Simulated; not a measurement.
How long does r²SCAN take for YPt3?

The system is a crystal of composition YPt3. A relaxation of cell and atoms at the r²SCAN level (8 atoms, 3×3×4 k mesh) needed 41 s, on 1 thread of a virtual AMD Turin (Zen 5). Every run below took under a minute.

Starting cell: 8 atoms, space group P6_3/mmc, edges of 5.813, 5.813 and 4.666 Å, angles of 90°, 90° and 120°, 17.07 Å³ per atom. Relaxations of cell and atoms, run with an electronic-structure code. Settings: a 3×3×4 k mesh; no spin polarisation.

Method  Basis        Relaxed volume (Å³/atom)  Gap (eV)  Wall time  Hardware
PBE     PAW, 420 eV  17.69                     none      36 s       1 thread, Intel Xeon 6975P-C (Granite Rapids)
r²SCAN  PAW, 500 eV  17.35                     none      41 s       1 thread, virtual AMD Turin (Zen 5)

No cost ratio is given, since the runs differ in hardware and settings.

The r²SCAN run was launched with:
    dft run input.yaml --threads 1 --pin off --max-ram 3072MiB --backend cpu --events-out ev --progress --plain --runs-dir out

Times are wall-clock times, each measured once on a host shared with other jobs, which makes it rough. The program was a development build of December 2026, and later builds may differ in speed. Results belong to these settings; their convergence is not shown here.
